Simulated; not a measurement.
# How long does r²SCAN take for CHFOSe?

CHFOSe (SMILES FC1O[Se]1) has 5 atoms, and is taken here as neutral and with spin multiplicity 1. A run at the r²SCAN-D4/def2-SVP level (79 basis functions) needed 2.1 s, on 1 thread of an Arm Neoverse V1. Every run below took under ten seconds.

Neighbour distances include: Se–O 1.87 Å, C–Se 1.91 Å, C–F 1.34 Å, C–O 1.33 Å. Single points, run with an electronic-structure code. Each one ran with 1 thread of an Arm Neoverse V1.

| Method | Basis | Energy (hartree) | Wall time | Notes |
| --- | --- | --- | --- | --- |
| r²SCAN-D4 | def2-SVP (79 functions) | −2614.69693 | 2.1 s | no search from other starts |
| HF | STO-3G (34 functions) | −2583.35212 | 0.24 s |  |

No ratio is drawn from the two times, since the runs differ in settings.

The r²SCAN-D4/def2-SVP run was launched with `dft run input.yaml --threads 1 --pin off --max-ram 2610MiB --events-out events.jsonl --progress --plain --runs-dir runs`.

Each time is the wall time of a single run on a shared host, where other jobs can slow it. The times of the program are those of a development build of December 2026. Unless noted, its times include a search for a lower state from other starts. Results belong to these settings; their convergence is not shown here.
